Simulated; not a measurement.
Sc3InN4: results and run times by method

The system is a crystal of composition Sc3InN4. A run at the HSE06 level (8 atoms, 4×4×4 k mesh) needed 2.1 min, on 4 threads of an Arm Neoverse V2. Every run below took under five minutes.

Cell: 8 atoms, space group Imm2, edges of 5.892, 5.892 and 6.456 Å, angles of 123.2°, 123.2° and 36.8°, 13.71 Å³ per atom. Single points with forces, stress and bands on a path, computed with an electronic-structure code. Settings: no spin polarisation. Hardware for each run: 4 threads of an Arm Neoverse V2.

Method  Basis        k mesh  Gap (eV)  Pressure (GPa)  Largest force (eV/Å)  Wall time  Notes
PBE     PAW, 420 eV  8×8×8   1.56      2.4             0.146                 19 s       also fields on a grid
r²SCAN  PAW, 500 eV  8×8×8   1.95      0.0             0.003                 30 s
HSE06   PAW, 420 eV  4×4×4   2.74      −1.1            0.057                 2.1 min
PBE0    PAW, 420 eV  4×4×4   3.41      −1.2            0.061                 2.1 min    also fields on a grid

No ratio to PBE is drawn for r²SCAN, HSE06 or PBE0, since the runs differ in settings.

Starting cell: 8 atoms, space group Imm2, edges of 5.924, 5.924 and 6.484 Å, angles of 123.2°, 123.2° and 36.8°, 13.92 Å³ per atom. Relaxation of cell and atoms, run with an electronic-structure code. Further output: fields on a grid. Settings: plane waves to 500 eV with PAW; a 6×6×6 k mesh; no spin polarisation. r²SCAN took 56 s on 4 threads of an Arm Neoverse V2. Result: relaxed volume 13.71 Å³/atom, gap 1.88 eV.

The HSE06 run was launched with:
    dft run input.yaml --threads 4 --pin off --max-ram 6451MiB --backend cpu --events-out ev --progress --plain --runs-dir out

Each time is the wall time of a single run on a shared host, where other jobs can slow it. The program was a development build of December 2026, and later builds may differ in speed. Gaps are read on the k mesh, which can miss the band edges. The results hold for the settings shown, and need not be converged.
